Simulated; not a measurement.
# C3H6F3NSi2: results and run times by method

C3H6F3NSi2 (SMILES C#C[SiH2]N([SiH3])C(F)(F)F) has 15 atoms, and is taken here as neutral and with spin multiplicity 1. A run at the CCSD(T)/def2-SVP level (164 basis functions) needed 3.2 min, on 2 threads of an Intel Xeon at 2.5 GHz (Skylake/Cascade Lake).

Neighbour distances include: Si–N 1.77 to 1.78 Å, Si–C 1.83 Å, C–F 1.35 Å, C–N 1.40 Å. Single points, run with an electronic-structure code. Hardware for each run: 2 threads of an Intel Xeon at 2.5 GHz (Skylake/Cascade Lake).
- MP2 (def2-TZVPP, 385 functions; 17 frozen orbitals): 56 s; energy −1049.61068 hartree, correlation energy −1.64746 hartree
- CCSD(T) (def2-SVP, 164 functions; 17 frozen orbitals): 3.2 min; energy −1048.56803 hartree, correlation energy −1.38227 hartree

No ratio is drawn from the two times, since the runs differ in settings.

Another geometry was used too. Neighbour distances include: Si–N 1.75 to 1.76 Å, Si–C 1.85 Å, C–F 1.34 to 1.36 Å, C–N 1.35 Å. Single point, computed with an electronic-structure code. Settings: def2-SVP (164 functions); no search from other starts. r²SCAN-D4 took 9.3 s on 2 threads of an Intel Xeon at 2.5 GHz (Skylake/Cascade Lake). Result: energy −1050.36355 hartree, HOMO–LUMO gap 5.86 eV.

The CCSD(T)/def2-SVP run was launched with `dft run input.yaml --threads 2 --pin off --max-ram 5220MiB --events-out events.jsonl --progress --plain --runs-dir runs`.

Each time is the wall time of a single run on a host shared with other jobs, which makes it rough. The program was a development build of December 2026, and later builds may differ in speed. Unless noted, its times include a search for a lower state from other starts. Results belong to these settings; their convergence is not shown here.
